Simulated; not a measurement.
# Li16SO7 at 2 levels of theory: results, times and hardware

The system is a periodic cell of composition Li16SO7. A run at the HSE06 level (96 atoms, 1×1×1 shifted k mesh) needed 60 s, on one NVIDIA H100 GPU and 2 threads of an AMD EPYC 7R13 (Zen 3). Every run below took under five minutes.

Cell: 96 atoms, space group P4_332, edges of 9.458 Å, angles of 90°, 8.81 Å³ per atom. Single point with forces, populations and analysis of states, computed with an electronic-structure code. Settings: plane waves to 420 eV with PAW; a 1×1×1 shifted k mesh; no spin polarisation; symmetry off. HSE06 took 60 s on one NVIDIA H100 GPU and 2 threads of an AMD EPYC 7R13 (Zen 3). Result: gap 6.33 eV, largest force 0.032 eV/Å.

Starting cell: 96 atoms, edges of 9.418 Å, angles of 90°, 8.70 Å³ per atom. Relaxation of the atoms and part of the cell, run with an electronic-structure code. Further output: populations. Settings: plane waves to 420 eV with PAW; a 1×1×1 shifted k mesh; no spin polarisation; symmetry off. PBEsol took 38 s on one NVIDIA H100 GPU and 2 threads of an AMD EPYC 7R13 (Zen 3). Result: relaxed volume 8.81 Å³/atom, gap 4.80 eV.

The HSE06 run was launched with `dft run in.yaml --threads 2 --pin off --max-ram 30400MiB --runs-dir r --events-out ev --progress --plain --backend cuda --devices 0, --max-vram 18GiB`.

Times are wall-clock times, each measured once on a host shared with other jobs, which makes it rough. Other jobs may have used the GPU too. The program was a development build of December 2026, and later builds may differ in speed. Gaps are read on the k mesh, which can miss the band edges. Results belong to these settings; their convergence is not shown here.
